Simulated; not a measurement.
# How long does HSE06 take for W17Se35?

The system is a supercell of composition W17Se35. A run at the HSE06 level (52 atoms, 1×1×1 shifted k mesh) finished in 45 s, on one NVIDIA H100 GPU and 2 threads of an AMD EPYC 7R13 (Zen 3), building on an earlier run.

Cell: 52 atoms, edges of 9.750, 9.750 and 12.826 Å, angles of 90°, 90° and 120°, 20.31 Å³ per atom. Single points with forces, run with an electronic-structure code. Settings: a 1×1×1 shifted k mesh; no spin polarisation. Hardware for each run: one NVIDIA H100 GPU and 2 threads of an AMD EPYC 7R13 (Zen 3).
- PBE (plane waves to 550 eV with PAW (an earlier set)): 9.7 s; gap 0.41 eV, largest force 0.022 eV/Å
- r²SCAN (plane waves to 500 eV with PAW (an earlier set)): 5.3 s; gap 0.45 eV, largest force 0.429 eV/Å
- HSE06 (plane waves to 420 eV with PAW (an earlier set); started from an earlier run; also populations and analysis of states): 45 s; largest force 0.623 eV/Å

No ratio to PBE is drawn for r²SCAN or HSE06, since the runs differ in settings. At one k point in this cell, the results of HSE06 may be off.

Each time is the wall time of a single run on a shared host, where other jobs can slow it. Other jobs may have used the GPU too. The times of the program are those of a development build of December 2026. Gaps lie between the cell's highest filled and lowest empty level on the k mesh. The 1×1×1 mesh is coarse, and a denser one would cost more. Results belong to these settings; their convergence is not shown here.
